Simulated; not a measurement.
# Timings for GaSi2HCl: HF and r²SCAN

GaSi2HCl (SMILES [SiH-]=[Si-][Ga+][Cl]) has 5 atoms, and is taken here with a charge of −1 and with spin multiplicity 1. A run at the r²SCAN-D4/def2-SVPD level (121 basis functions) needed 2.9 s, on 2 threads of an Arm Neoverse V2. Every run below took under ten seconds.

Neighbour distances: Ga–Cl 2.33 Å, Ga–Si 2.42 Å, Si–Si 2.21 Å, Si–H 1.53 Å. Single points, computed with an electronic-structure code. Each run used 2 threads of an Arm Neoverse V2.

| Method | Basis | Energy (hartree) | HOMO–LUMO gap (eV) | Wall time | Notes |
| --- | --- | --- | --- | --- | --- |
| r²SCAN-D4 | def2-SVPD (121 functions) | −2964.02804 | 0.40 | 2.9 s | no search from other starts |
| HF | STO-3G (46 functions) | −2927.01587 | – | 1.4 s |  |

No ratio is drawn from the two times, since the runs differ in settings.

The r²SCAN-D4/def2-SVPD run was launched with `dft run input.yaml --threads 2 --pin off --max-ram 4350MiB --events-out events.jsonl --progress --plain --runs-dir runs`.

Times are wall-clock times, each measured once on a shared host, where other jobs can slow it. The times of the program are those of a development build of December 2026. Unless noted, its times include a search for a lower state from other starts. Results belong to these settings; their convergence is not shown here.
